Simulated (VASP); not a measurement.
# BeSe2 at 2 levels of theory: results, times and hardware

The system is a crystal of composition BeSe2 with a charge of +1 per cell. A run at the r²SCAN level (6 atoms, 6×6×2 k mesh) needed 3.5 min in VASP, with 1 MPI rank on an Intel Xeon Platinum 8375C (Ice Lake).

Cell: 6 atoms, space group P6_3/mmc, edges of 3.185, 3.185 and 12.555 Å, angles of 90°, 90° and 60°, 18.38 Å³ per atom. Single points with forces and stress, computed with VASP 6.6.1. Settings: no spin polarisation.
- PBEsol (plane waves to 520 eV with PAW (Be, Se); 6×6×2 mesh): 60 s with 1 MPI rank on an Intel Xeon Platinum 8375C (Ice Lake); no gap, largest force 0.582 eV/Å
- r²SCAN (plane waves to 520 eV with PAW (Be, Se); 6×6×2 mesh): 3.5 min with 1 MPI rank on an Intel Xeon Platinum 8375C (Ice Lake); no gap, largest force 0.612 eV/Å
- r²SCAN (plane waves to 660 eV with PAW (Be, Se); 12×12×3 mesh): 41 min with 1 MPI rank on an AMD EPYC (Zen 5); no gap, largest force 0.650 eV/Å

At the same numerical settings on the same kind of machine, r²SCAN (6×6×2 mesh) took about 3.4 times as long as PBEsol. No ratio to PBEsol is drawn for r²SCAN (12×12×3 mesh), since the runs differ in hardware and settings. The forces show that the atoms are well away from equilibrium. The times of r²SCAN (6×6×2 mesh) and r²SCAN (12×12×3 mesh) include a first step with PBE, which took 43 s and 8.2 min.

Each step of the r²SCAN (6×6×2 mesh) run was launched with `mpirun -np 1 vasp_std > vasp.out`.

Times are wall-clock times, each measured once on a shared host, where other jobs can slow it. The results hold for the settings shown, and need not be converged.
